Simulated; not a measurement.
# GaAs: results and run times by method

GaAs has 2 atoms, and is taken here with a charge of +1 and with spin multiplicity 6, which need not be its ground state. A run at the CCSDT(Q)/cc-pVTZ level (86 basis functions) needed 43 s, on 1 thread of an Intel Xeon Platinum 8175M (Skylake).

Neighbour distances: Ga–As 2.70 Å. Single points, run with an electronic-structure code.

| Method | Basis | Energy (hartree) | Correlation energy (hartree) | Wall time | Hardware | Notes |
| --- | --- | --- | --- | --- | --- | --- |
| BLYP | cc-pVTZ (86 functions) | −4160.40401 | – | 3.9 s | 1 thread, Intel Xeon Platinum 8175M (Skylake) | unrestricted |
| PBE | cc-pVTZ (86 functions) | −4159.65807 | – | 3.7 s | 1 thread, Intel Xeon Platinum 8175M (Skylake) | unrestricted |
| r²SCAN | cc-pVTZ (86 functions) | −4160.27294 | – | 10 s | 1 thread, Intel Xeon Platinum 8175M (Skylake) | unrestricted |
| HF | cc-pVTZ (86 functions) | −4157.14966 | – | 3.2 s | 1 thread, Intel Xeon Platinum 8175M (Skylake) | unrestricted |
| B3LYP | cc-pVTZ (86 functions) | −4160.37299 | – | 8.5 s | 1 thread, Intel Xeon Platinum 8175M (Skylake) | unrestricted |
| PBE0 | cc-pVTZ (86 functions) | −4159.77290 | – | 6.0 s | 1 thread, Intel Xeon Platinum 8175M (Skylake) | unrestricted |
| ωB97M-V | cc-pVTZ (86 functions) | −4160.06540 | – | 17 s | 1 thread, Intel Xeon Platinum 8175M (Skylake) | unrestricted |
| B2PLYP | cc-pVTZ (86 functions) | −4159.47462 | – | 6.0 s | 1 thread, Intel Xeon Platinum 8175M (Skylake) | 28 frozen orbitals; unrestricted |
| MP2 | def2-mTZVP (72 functions) | −4157.12932 | −0.06612 | 6.0 s | 1 thread, Intel Xeon Platinum 8175M (Skylake) | 28 frozen orbitals; unrestricted; also forces |
| RPA@PBE | cc-pVTZ (86 functions) | −4157.31793 | −0.20154 | 6.5 s | 1 thread, Intel Xeon Platinum 8175M (Skylake) | 28 frozen orbitals; unrestricted |
| SC-NEVPT2(7,7) | cc-pVDZ (54 functions) | −4157.06666 | – | 23 s | 1 thread, Intel Xeon at 2.5 GHz | frozen core; restricted open-shell |
| CCSD(T) | cc-pVTZ (86 functions) | −4157.25009 | −0.10043 | 10 s | 1 thread, Intel Xeon Platinum 8175M (Skylake) | 28 frozen orbitals; unrestricted |
| CCSDT | def2-mTZVP (72 functions) | −4157.14659 | −0.08612 | 14 s | 1 thread, Intel Xeon Platinum 8175M (Skylake) | 28 frozen orbitals; restricted open-shell; no search from other starts |
| CCSDT(Q) | cc-pVTZ (86 functions) | −4157.25098 | −0.10132 | 43 s | 1 thread, Intel Xeon Platinum 8175M (Skylake) | 28 frozen orbitals; unrestricted |

No ratio to PBE/cc-pVTZ is drawn for the higher levels, because of different hardware or settings or searches for a lower state. CCSDT(Q)/cc-pVTZ lies 0.89 millihartree below CCSD(T)/cc-pVTZ.

The CCSDT(Q)/cc-pVTZ run was launched with `dft run in.yaml --threads 1 --pin off --events-out ev --progress --plain --max-ram 2393MiB`.

Each time is the wall time of a single run on a host shared with other jobs, which makes it rough. The program was a development build of December 2026, and later builds may differ in speed. Unless noted, its times include a search for a lower state from other starts. Results belong to these settings; their convergence is not shown here.
